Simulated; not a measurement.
# What PBE and PBE0 cost for Sn22H28

Sn22H28 has 50 atoms, and is taken here with a charge of −1 and with spin multiplicity 2. A run at the PBE0-D4/def2-TZVP level (1268 basis functions) finished in 29 s, on one NVIDIA H100 GPU and 11 threads of an AMD EPYC 7R13 (Zen 3). Every run below took under a minute.

Neighbour distances: Sn–Sn 2.82 to 2.83 Å, Sn–H 1.74 to 1.75 Å. Single points, run with an electronic-structure code. Settings: def2-TZVP (1268 functions); unrestricted; no search from other starts; density fitting; core potential. Hardware for each run: one NVIDIA H100 GPU and 11 threads of an AMD EPYC 7R13 (Zen 3).
- PBE-D4 (started from an earlier run): 12 s; energy −4732.13179 hartree
- BHLYP-D4 (started from an earlier run): 41 s; energy −4730.71227 hartree
- PBE0-D4: 29 s; energy −4732.36268 hartree

No ratio to PBE-D4 is drawn for BHLYP-D4 or PBE0-D4, because of different settings or a start from an earlier run.

The PBE0-D4 run was launched with `dft run in.yaml --threads 11 --pin off --events-out ev --progress --plain --max-ram 110592MiB --backend cuda --devices 0, --max-vram 75GiB`.

Times are wall-clock times, each measured once on a shared host, where other jobs can slow it. The times of the program are those of a development build of December 2026. The results hold for the settings shown, and need not be converged.
